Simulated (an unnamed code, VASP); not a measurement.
# Timings for Zn4In4P4Se4: HSE06 and more

The system is an interface cell of composition Zn4In4P4Se4. A run at the HSE06 level (16 atoms, 6×4×1 k mesh) took 43 s in the unnamed code, on one NVIDIA H100 GPU and 2 threads of an AMD EPYC 7R13 (Zen 3).

Cell: 16 atoms, edges of 4.054, 5.733 and 16.668 Å, angles of 90°. Single points, run with the unnamed code. Settings: no spin polarisation. Each one ran with one NVIDIA H100 GPU and 2 threads of an AMD EPYC 7R13 (Zen 3).
- r²SCAN (plane waves to 500 eV with PAW (an earlier set); 6×6×2 mesh; also forces): 13 s; gap 1.08 eV, largest force 0.032 eV/Å
- HSE06 (plane waves to 420 eV with PAW (an earlier set); 6×4×1 mesh): 43 s; gap 1.47 eV

No ratio is drawn from the two times, since the runs differ in settings.

Another structure of this composition: 16 atoms, edges of 4.214, 5.960 and 16.334 Å, angles of 90°. Single points with forces and stress, computed with VASP 6.6.1. Settings: a 6×4×2 k mesh; no spin polarisation. Each run used 1 MPI rank on an AMD EPYC (Zen 5).
- PBE (plane waves to 400 eV with PAW (In_d, P, Se, Zn)): gap 0.53 eV, largest force 0.016 eV/Å
- r²SCAN (plane waves to 440 eV with PAW (In_d, P, Se, Zn)): gap 0.99 eV, largest force 0.048 eV/Å

Each step of the r²SCAN (VASP) run was launched with `mpirun -np 1 vasp_std > vasp.out`.

Each time is the wall time of a single run on a host shared with other jobs, which makes it rough. Other jobs may have used the GPU too. The times of the unnamed code are those of a development build of December 2026. Gaps lie between the cell's highest filled and lowest empty level on the k mesh. The results hold for the settings shown, and need not be converged.
